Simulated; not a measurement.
# Timings for Ta2Br10: PBE and r²SCAN

Ta2Br10 has 12 atoms, and is taken here as neutral and with spin multiplicity 3, which need not be its ground state. A run at the r²SCAN-D4/def2-SVP level (384 basis functions) took 3.5 min, on 4 threads of an Arm Neoverse V1, building on an earlier run.

Neighbour distances: Ta–Br 2.44 to 2.76 Å. Single points, computed with an electronic-structure code. Settings: def2-SVP (384 functions); unrestricted; no search from other starts; core potential. Each one ran with 4 threads of an Arm Neoverse V1.

| Method | Energy (hartree) | Wall time | Notes |
| --- | --- | --- | --- |
| PBE-D4 | −25849.24416 | 3.2 min |  |
| r²SCAN-D4 | −25853.00569 | 3.5 min | started from an earlier run |

No ratio is drawn from the two times, since the runs differ in settings.

The r²SCAN-D4 run was launched with `dft run in.yaml --threads 4 --pin off --events-out ev --progress --plain --max-ram 6963MiB`.

Times are wall-clock times, each measured once on a shared host, where other jobs can slow it. The program was a development build of December 2026, and later builds may differ in speed. The results hold for the settings shown, and need not be converged.
